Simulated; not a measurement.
C2H2S2: results and run times by method

C2H2S2 has 6 atoms, and is taken here as neutral and with spin multiplicity 1. A run at the CCSD(T)/def2-TZVPP level (174 basis functions) needed 29 s, on 2 threads of an Intel Xeon Platinum 8259CL (Cascade Lake). Every run below took under a minute.

Neighbour distances: C–S 1.55 to 1.76 Å, C–C 1.31 Å, S–H 1.35 Å, C–H 1.08 Å. Single points, computed with an electronic-structure code. Settings: def2-TZVPP (174 functions). Hardware for each run: 2 threads of an Intel Xeon Platinum 8259CL (Cascade Lake).

Method     Energy (hartree)  Correlation energy (hartree)  HOMO–LUMO gap (eV)  Wall time  Notes
PBE-D4     −873.37006        –                             –                   2.2 s
r²SCAN-D4  −873.70176        –                             –                   3.6 s
B3LYP-D4   −873.84521        –                             –                   3.2 s
PBE0-D4    −873.43044        –                             4.24                2.8 s
ωB97M-V    −873.72493        –                             –                   8.5 s
CCSD(T)    −872.67938        −0.72464                      –                   29 s       12 frozen orbitals

On like hardware and at like settings, r²SCAN-D4 took about 1.6 times as long as PBE-D4, ωB97M-V about 3.9 times and CCSD(T) about 13 times.

The CCSD(T) run was launched with:
    dft run in.yaml --threads 2 --pin off --events-out ev --progress --plain --max-ram 4352MiB

Times are wall-clock times, each measured once on a host shared with other jobs, which makes it rough. The program was a development build of December 2026, and later builds may differ in speed. Unless noted, its times include a search for a lower state from other starts. The results hold for the settings shown, and need not be converged.
